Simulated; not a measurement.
# Timings for Si2NH2Cl2: HF and r²SCAN

Si2NH2Cl2 (SMILES Cl[SiH]Cl.[NH][Si]) has 7 atoms, and is taken here as neutral and with spin multiplicity 2. A run at the r²SCAN-D4/def2-SVP level (96 basis functions) finished in 4.2 s, on 2 threads of an Arm Neoverse V2.

Neighbour distances: Si–Cl 2.05 Å, Si–N 1.59 Å, Si–H 1.45 Å, N–H 1.00 Å. No bond of normal length joins SiHCl2 and SiNH, which come within 3.02 Å. Single points, run with an electronic-structure code. Settings: unrestricted. Hardware for each run: 2 threads of an Arm Neoverse V2.

| Method | Basis | Energy (hartree) | Wall time | Notes |
| --- | --- | --- | --- | --- |
| r²SCAN-D4 | def2-SVP (96 functions) | −1554.68739 | 4.2 s | no search from other starts |
| HF | STO-3G (43 functions) | −1535.23181 | 3.0 s |  |

No cost ratio is given, since the runs differ in settings. ⟨S²⟩ of the unrestricted determinant reaches 1.17, against 0.75 for a pure spin state.

The r²SCAN-D4/def2-SVP run was launched with `dft run input.yaml --threads 2 --pin off --max-ram 4350MiB --events-out events.jsonl --progress --plain --runs-dir runs`.

Times are wall-clock times, each measured once on a shared host, where other jobs can slow it. The times of the program are those of a development build of December 2026. Unless noted, its times include a search for a lower state from other starts. The results hold for the settings shown, and need not be converged.
